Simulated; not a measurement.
C6H7Br3Ti: results and run times by method

C6H7Br3Ti has 17 atoms, and is taken here as neutral and with spin multiplicity 1. A run at the CCSD(T)/def2-SVP level (246 basis functions) took 17 s, on one NVIDIA H100 GPU and 2 threads of an AMD EPYC 7R13 (Zen 3), building on an earlier run. Every run below took under a minute.

Neighbour distances: Ti–Br 2.38 Å, Ti–C 2.35 to 2.36 Å, C–C 1.42 to 1.49 Å, C–H 1.09 to 1.10 Å. Single points, run with an electronic-structure code. Settings: no search from other starts.

Method      Basis                        Energy (hartree)  Correlation energy (hartree)  HOMO–LUMO gap (eV)  Dipole (D)  Wall time  Hardware                                            Notes
LDA         def2-TZVP (417 functions)    −8790.28382       –                             2.52                –           5.5 s      1 × NVIDIA H100 + 2 threads, AMD EPYC 7R13 (Zen 3)  density fitting; started from an earlier run
PBE         def2-mTZVPP (290 functions)  −8803.41042       –                             –                   4.36        8.0 s      1 × NVIDIA H100 + 2 threads, AMD EPYC 7R13 (Zen 3)  also forces
r²SCAN-D4   def2-TZVP (417 functions)    −8804.92362       –                             2.83                –           6.0 s      1 × NVIDIA H100 + 2 threads, AMD EPYC 7R13 (Zen 3)  density fitting; started from an earlier run
HF          STO-3G (109 functions)       −8702.66972       –                             12.99               –           2.7 s      2 threads, AMD EPYC 7R13 (Zen 3)
PBE0-D4     def2-TZVP (417 functions)    −8803.75306       –                             4.49                –           5.5 s      1 × NVIDIA H100 + 2 threads, AMD EPYC 7R13 (Zen 3)  density fitting; started from an earlier run
r²SCANh-D4  def2-TZVP (417 functions)    −8804.89390       –                             3.56                –           8.5 s      1 × NVIDIA H100 + 2 threads, AMD EPYC 7R13 (Zen 3)  density fitting; started from an earlier run
PBE-QIDH    def2-TZVP (417 functions)    −8802.64879       –                             –                   –           14 s       1 × NVIDIA H100 + 2 threads, AMD EPYC 7R13 (Zen 3)  38 frozen orbitals; density fitting; started from an earlier run; also forces
MP2         def2-TZVP (417 functions)    −8799.44615       −2.22946                      –                   –           4.3 s      1 × NVIDIA H100 + 2 threads, AMD EPYC 7R13 (Zen 3)  38 frozen orbitals; started from an earlier run
RPA@PBE     def2-TZVP (417 functions)    −8800.40946       −3.35607                      –                   –           8.0 s      1 × NVIDIA H100 + 2 threads, AMD EPYC 7R13 (Zen 3)  38 frozen orbitals; started from an earlier run
CCSD(T)     def2-SVP (246 functions)     −8797.86078       −1.95683                      –                   –           17 s       1 × NVIDIA H100 + 2 threads, AMD EPYC 7R13 (Zen 3)  38 frozen orbitals; started from an earlier run

No ratio to PBE/def2-mTZVPP is drawn for the higher levels, since the runs differ in settings.

The CCSD(T)/def2-SVP run was launched with:
    dft run in.yaml --threads 2 --pin off --events-out ev --progress --plain --max-ram 32768MiB --backend cuda --devices 0, --max-vram 18GiB

Times are wall-clock times, each measured once on a shared host, where other jobs can slow it. Other jobs may have used the GPU too. The program was a development build of December 2026, and later builds may differ in speed. Results belong to these settings; their convergence is not shown here.
